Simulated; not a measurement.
# Timings for BNH4OBrF: PBE and CAM-B3LYP

BNH4OBrF has 9 atoms, and is taken here as neutral and with spin multiplicity 1. A geometry optimisation at the CAM-B3LYP/def2-SVP level (108 basis functions) needed 38 s, on 4 threads of an Arm Neoverse V1. Every run below took under a minute.

Neighbour distances at the start include: B–Br 2.00 Å, B–F 1.32 Å, B–O 1.33 Å, O–H 0.97 Å. No bond of normal length joins BHOBrF and NH3, which come within 2.74 Å. Geometry optimisation, computed with an electronic-structure code. Settings: def2-SVP (108 functions). CAM-B3LYP took 38 s on 4 threads of an Arm Neoverse V1. Result: energy −2830.94255 hartree, dipole 5.26 D.

Neighbour distances at the start include: B–Br 2.01 Å, B–F 1.34 Å, B–O 1.35 Å, O–H 0.98 Å. No bond of normal length joins BHOBrF and NH3, which come within 2.74 Å. Geometry optimisation, run with an electronic-structure code. Settings: def2-SVP (108 functions). PBE-D4 took 49 s on 2 threads of an Arm Neoverse V2. Result: energy −2830.24040 hartree, dipole 5.15 D.

The CAM-B3LYP run was launched with `dft run input.yaml --threads 4 --pin off --max-ram 5120MiB --backend cpu --events-out ev --progress --plain --runs-dir out`.

Times are wall-clock times, each measured once on a shared host, where other jobs can slow it. The program was a development build of December 2026, and later builds may differ in speed. Unless noted, its times include a search for a lower state from other starts. The results hold for the settings shown, and need not be converged.
